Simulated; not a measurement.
How long does CCSD(T) take for C7H19NSi?

C7H19NSi has 28 atoms, and is taken here as neutral and with spin multiplicity 1. A run at the CCSD(T)/def2-TZVP level (399 basis functions) finished in 22 s, on one NVIDIA H100 GPU and 2 threads of an AMD EPYC 7R13 (Zen 3), building on an earlier run.

Neighbour distances include: Si–N 1.75 Å, Si–C 1.88 to 1.89 Å, C–N 1.47 Å, C–C 1.53 to 1.54 Å. Single points, run with an electronic-structure code. Settings: def2-TZVP (399 functions); no search from other starts; started from an earlier run. Each run used one NVIDIA H100 GPU and 2 threads of an AMD EPYC 7R13 (Zen 3).

Method     Energy (hartree)  Correlation energy (hartree)  HOMO–LUMO gap (eV)  Dipole (D)  Wall time  Notes
LDA        −618.36378        –                             4.90                –           4.0 s
PBE-D4     −622.02988        –                             4.96                0.48        3.8 s      also forces
r²SCAN-D4  −622.40475        –                             5.84                –           3.5 s
HF         −619.71243        –                             12.90               –           4.4 s
PBE0-D4    −622.11865        –                             7.08                0.50        3.1 s      also forces
ωB97X-V    −622.49943        –                             11.27               –           9.0 s
RPA@PBE    −622.19872        −2.57644                      –                   –           5.5 s      13 frozen orbitals
CCSD(T)    −621.41802        −1.70558                      –                   –           22 s       13 frozen orbitals

No ratio to PBE-D4 is drawn for the higher levels, because of different settings or a start from an earlier run.

The CCSD(T) run was launched with:
    dft run in.yaml --threads 2 --pin off --events-out ev --progress --plain --max-ram 22528MiB --backend cuda --devices 0, --max-vram 18GiB

Times are wall-clock times, each measured once on a host shared with other jobs, which makes it rough. Other jobs may have used the GPU too. The program was a development build of December 2026, and later builds may differ in speed. Results belong to these settings; their convergence is not shown here.
